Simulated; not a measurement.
# InHO2 at 2 levels of theory: results, times and hardware

The system is a crystal of composition InHO2. A relaxation of cell and atoms at the r²SCAN+rVV10 level (4 atoms, 8×8×8 k mesh) finished in 65 s, on 2 threads of an Intel Xeon at 2.7 GHz. Every run below took under five minutes.

Starting cell: 4 atoms, space group R3m, edges of 3.917 Å, angles of 58.3°, 10.21 Å³ per atom. Relaxation of cell and atoms, run with an electronic-structure code. Settings: plane waves to 500 eV with PAW; an 8×8×8 k mesh; no spin polarisation. r²SCAN+rVV10 took 65 s on 2 threads of an Intel Xeon at 2.7 GHz. Result: relaxed volume 9.99 Å³/atom, gap 1.01 eV.

Starting cell: 4 atoms, space group R3m, edges of 5.284 Å, angles of 33.6°, 10.04 Å³ per atom. Relaxation of cell and atoms, run with an electronic-structure code. Further output: fields on a grid. Settings: plane waves to 420 eV with PAW; an 8×8×8 k mesh; no spin polarisation. PBEsol took 94 s on 2 threads of an Intel Xeon at 2.7 GHz. Result: relaxed volume 10.21 Å³/atom, gap 0.36 eV.

The r²SCAN+rVV10 run was launched with `dft run input.yaml --threads 2 --pin off --max-ram 2211MiB --backend cpu --events-out ev --progress --plain --runs-dir out`.

Each time is the wall time of a single run on a host shared with other jobs, which makes it rough. The program was a development build of December 2026, and later builds may differ in speed. Gaps are read on the k mesh, which can miss the band edges. The results hold for the settings shown, and need not be converged.
